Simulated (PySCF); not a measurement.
# What revPBE and PBE0 cost for CeN6H18

CeN6H18 has 25 atoms, and is taken here with a charge of +4 and with spin multiplicity 1. A run at the PBE0 level (204 basis functions) took 20 s in PySCF, on 4 threads of an Arm Neoverse V1, building on an earlier run. Every run below took under a minute.

Neighbour distances: Ce–N 2.54 Å, N–H 1.05 Å. Single points with forces, run with PySCF 2.14.0. Settings: Ce lcecp-2-SVP with ECP46, N def2-SVP, H def2-SVP (204 functions); density fitting; started from an earlier run. Hardware for each run: 4 threads of an Arm Neoverse V1.
- revPBE: 19 s; energy −376.09899 hartree, HOMO–LUMO gap 3.83 eV
- TPSS: 32 s; energy −376.20491 hartree, HOMO–LUMO gap 4.06 eV
- HF: 8.5 s; energy −373.57768 hartree, HOMO–LUMO gap 13.59 eV
- PBE0: 20 s; energy −375.75875 hartree, HOMO–LUMO gap 6.16 eV

No ratio to revPBE is drawn for TPSS or PBE0, because of a start from an earlier run.

The PBE0 run was launched with `OMP_NUM_THREADS=4 python run.py`.

Each time is the wall time of a single run on a shared host, where other jobs can slow it. The results hold for the settings shown, and need not be converged.
